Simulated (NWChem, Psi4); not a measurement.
# What PBE cost for ZnHBr

ZnHBr (SMILES [ZnH][Br]) has 3 atoms, and is taken here as neutral and with spin multiplicity 1.

Neighbour distances: Zn–Br 2.24 Å, Zn–H 1.52 Å. Single points, computed with Psi4 1.11. Settings: def2-TZVP (102 functions). Each one ran with 1 thread of an Intel Xeon 6975P-C (Granite Rapids).

| Method | Energy (hartree) | HOMO–LUMO gap (eV) | Dipole (D) | Wall time | Notes |
| --- | --- | --- | --- | --- | --- |
| BLYP | −4354.30830 | 5.52 | 1.43 | 13 s | also forces |
| PBE | −4353.54149 | 5.69 | 1.45 | 7.2 s |  |
| M06-L | −4354.04900 | 6.34 | 1.51 | 18 s | also forces |
| r²SCAN | −4354.17017 | 6.38 | 1.56 | 21 s | also forces |
| B3LYP | −4354.28094 | 7.15 | 1.55 | 6.9 s |  |
| BHLYP | −4354.14998 | 9.37 | 1.66 | 13 s | also forces |
| PBE0 | −4353.65113 | 7.68 | 1.57 | 7.2 s |  |

At the same numerical settings on the same kind of machine, r²SCAN took about 1.6 times as long as BLYP, and BHLYP about as long. No ratio to BLYP is drawn for B3LYP or PBE0, since the runs differ in settings.

The geometry is the same as above. Single points, computed with NWChem 7.3.0.

| Method | Basis | Energy (hartree) | Correlation energy (hartree) | Dipole (D) | Notes |
| --- | --- | --- | --- | --- | --- |
| revPBE-D3(0) | def2-SVP (68 functions) | −4353.27567 | – | – |  |
| M06-2X-D3(0) | 6-31G* (68 functions) | −4353.55756 | – | 1.90 |  |
| MP2 | def2-SVP (68 functions) | −4350.89403 | −0.60088 | – | 14 frozen orbitals |

No ratio to revPBE-D3(0)/def2-SVP is drawn for M06-2X-D3(0)/6-31G* or MP2/def2-SVP, since the runs differ in hardware or settings.

The MP2/def2-SVP run was launched with `nwchem brhzn.nw > brhzn.out`.

Each time is the wall time of a single run on a host shared with other jobs, which makes it rough. The results hold for the settings shown, and need not be converged.
